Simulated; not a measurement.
# How long does r²SCAN take for C4H6BrF?

C4H6BrF (SMILES FCCC=CBr) has 12 atoms, and is taken here as neutral and with spin multiplicity 1. A run at the r²SCAN-D4/def2-SVP level (132 basis functions) took 1.3 s, on 4 threads of an Intel Xeon Platinum 8259CL (Cascade Lake). Every run below took under ten seconds.

Neighbour distances: C–Br 1.90 Å, C–F 1.37 Å, C–C 1.32 to 1.53 Å, C–H 1.08 to 1.09 Å. Single points, computed with an electronic-structure code. Each one ran with 4 threads of an Intel Xeon Platinum 8259CL (Cascade Lake).
- r²SCAN-D4 (def2-SVP, 132 functions; no search from other starts): 1.3 s; energy −2829.35477 hartree
- HF (STO-3G, 49 functions): 0.26 s; energy −2795.78086 hartree

No cost ratio is given, since the runs differ in settings.

The r²SCAN-D4/def2-SVP run was launched with `dft run input.yaml --threads 4 --pin off --max-ram 7830MiB --events-out events.jsonl --progress --plain --runs-dir runs`.

Times are wall-clock times, each measured once on a host shared with other jobs, which makes it rough. The program was a development build of December 2026, and later builds may differ in speed. Unless noted, its times include a search for a lower state from other starts. Results belong to these settings; their convergence is not shown here.
